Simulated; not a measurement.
# The cost of calculations on C3H2F

C3H2F (SMILES FC1=C[CH-]1) has 6 atoms, and is taken here with a charge of −1 and with spin multiplicity 1. A run at the r²SCAN-D4/def2-SVPD level (99 basis functions) took 3.3 s, on 1 thread of an Intel Xeon at 2.5 GHz (Skylake/Cascade Lake).

Neighbour distances: C–F 1.66 Å, C–C 1.31 to 1.51 Å, C–H 1.08 Å. Single points, run with an electronic-structure code. Each run used 1 thread of an Intel Xeon at 2.5 GHz (Skylake/Cascade Lake).

| Method | Basis | Energy (hartree) | Wall time | Notes |
| --- | --- | --- | --- | --- |
| r²SCAN-D4 | def2-SVPD (99 functions) | −214.94856 | 3.3 s | no search from other starts |
| HF | STO-3G (22 functions) | −211.00512 | 0.22 s |  |

No cost ratio is given, since the runs differ in settings.

The r²SCAN-D4/def2-SVPD run was launched with `dft run input.yaml --threads 1 --pin off --max-ram 2610MiB --events-out events.jsonl --progress --plain --runs-dir runs`.

Times are wall-clock times, each measured once on a host shared with other jobs, which makes it rough. The times of the program are those of a development build of December 2026. Unless noted, its times include a search for a lower state from other starts. The results hold for the settings shown, and need not be converged.
